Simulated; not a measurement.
# Timings for C4H6F3NS: r²SCAN, CCSD(T) and more

C4H6F3NS (SMILES CC(=S)NCC(F)(F)F) has 15 atoms, and is taken here as neutral and with spin multiplicity 1. A run at the CCSD(T)/def2-SVP level (160 basis functions) finished in 84 s, on 4 threads of an Arm Neoverse V1. Every run below took under five minutes.

Neighbour distances include: C–S 1.65 Å, C–F 1.33 to 1.34 Å, C–N 1.35 to 1.43 Å, C–C 1.50 to 1.51 Å. Single points, run with an electronic-structure code. Each one ran with 4 threads of an Arm Neoverse V1.

| Method | Basis | Energy (hartree) | Correlation energy (hartree) | Wall time | Notes |
| --- | --- | --- | --- | --- | --- |
| MP2 | def2-TZVPP (374 functions) | −907.28046 | −1.77648 | 15 s | 13 frozen orbitals |
| CCSD(T) | def2-SVP (160 functions) | −906.23841 | −1.48010 | 84 s | 13 frozen orbitals |

No cost ratio is given, since the runs differ in settings.

Another geometry was used too. Neighbour distances include: C–S 1.63 Å, C–F 1.33 to 1.35 Å, C–N 1.35 to 1.43 Å, C–C 1.49 to 1.53 Å. Single point, computed with an electronic-structure code. Settings: def2-SVP (160 functions); no search from other starts. r²SCAN-D4 took 2.6 s on 4 threads of an Arm Neoverse V1. Result: energy −907.75342 hartree.

The CCSD(T)/def2-SVP run was launched with `dft run input.yaml --threads 4 --pin off --max-ram 7830MiB --events-out events.jsonl --progress --plain --runs-dir runs`.

Times are wall-clock times, each measured once on a host shared with other jobs, which makes it rough. The times of the program are those of a development build of December 2026. Unless noted, its times include a search for a lower state from other starts. Results belong to these settings; their convergence is not shown here.
